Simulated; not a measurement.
# CH6CuNO3S at 4 levels of theory: results, times and hardware

CH6CuNO3S has 13 atoms, and is taken here with a charge of +2 and with spin multiplicity 3, which need not be its ground state. A run at the CCSD(T)/def2-SVP level (149 basis functions) finished in 2.9 min, on 4 threads of an Arm Neoverse V2, building on an earlier run. Every run below took under five minutes.

Neighbour distances include: Cu–O 2.01 to 2.10 Å, Cu–N 1.88 Å, C–S 1.60 Å, C–N 1.21 Å. Single points, computed with an electronic-structure code. Settings: unrestricted; no search from other starts. Each run used 4 threads of an Arm Neoverse V2.
- PBE-D4 (def2-TZVP, 273 functions; started from an earlier run): 7.5 s; energy −2359.61974 hartree
- PBE0-D4 (def2-TZVP, 273 functions): 63 s; energy −2359.63758 hartree
- r²SCAN0-D4 (def2-TZVP, 273 functions; started from an earlier run): 74 s; energy −2360.06799 hartree
- CCSD(T) (def2-SVP, 149 functions; 19 frozen orbitals; started from an earlier run): 2.9 min; energy −2357.02262 hartree, correlation energy −1.27570 hartree

No ratio to PBE-D4/def2-TZVP is drawn for PBE0-D4/def2-TZVP, r²SCAN0-D4/def2-TZVP or CCSD(T)/def2-SVP, because of different settings or a start from an earlier run. ⟨S²⟩ of the unrestricted determinant reaches 2.19, against 2.00 for a pure spin state.

The CCSD(T)/def2-SVP run was launched with `dft run in.yaml --threads 4 --pin off --events-out ev --progress --plain --max-ram 4787MiB`.

Each time is the wall time of a single run on a shared host, where other jobs can slow it. The program was a development build of December 2026, and later builds may differ in speed. The results hold for the settings shown, and need not be converged.
